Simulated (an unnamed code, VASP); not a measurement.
# The cost of calculations on Sr3BiN

The system is a crystal of composition Sr3BiN. A relaxation of cell and atoms at the r²SCAN+rVV10 level (10 atoms, 6×6×2 k mesh) needed 3.6 min in the unnamed code, on 4 threads of an Arm Neoverse V1.

Starting cell: 10 atoms, space group Cmcm, edges of 7.167, 7.167 and 10.488 Å, angles of 90°, 90° and 148.1°, 28.49 Å³ per atom. Relaxation of cell and atoms, computed with the unnamed code. Settings: plane waves to 500 eV with PAW; a 6×6×2 k mesh; no spin polarisation. r²SCAN+rVV10 took 3.6 min on 4 threads of an Arm Neoverse V1. Result: relaxed volume 29.03 Å³/atom, no gap.

The cell is the same as at the start above. Single point with forces and stress, run with VASP 6.6.1. Settings: plane waves to 600 eV with PAW (Bi_d, N, Sr_sv); a 6×6×2 k mesh; no spin polarisation; PBEsol. Result: no gap, pressure 0.2 GPa, largest force 0.035 eV/Å.

The r²SCAN+rVV10 run was launched with `dft run input.yaml --threads 4 --pin off --max-ram 4608MiB --backend cpu --events-out ev --progress --plain --runs-dir out`.

Each time is the wall time of a single run on a host shared with other jobs, which makes it rough. The times of the unnamed code are those of a development build of December 2026. Results belong to these settings; their convergence is not shown here.
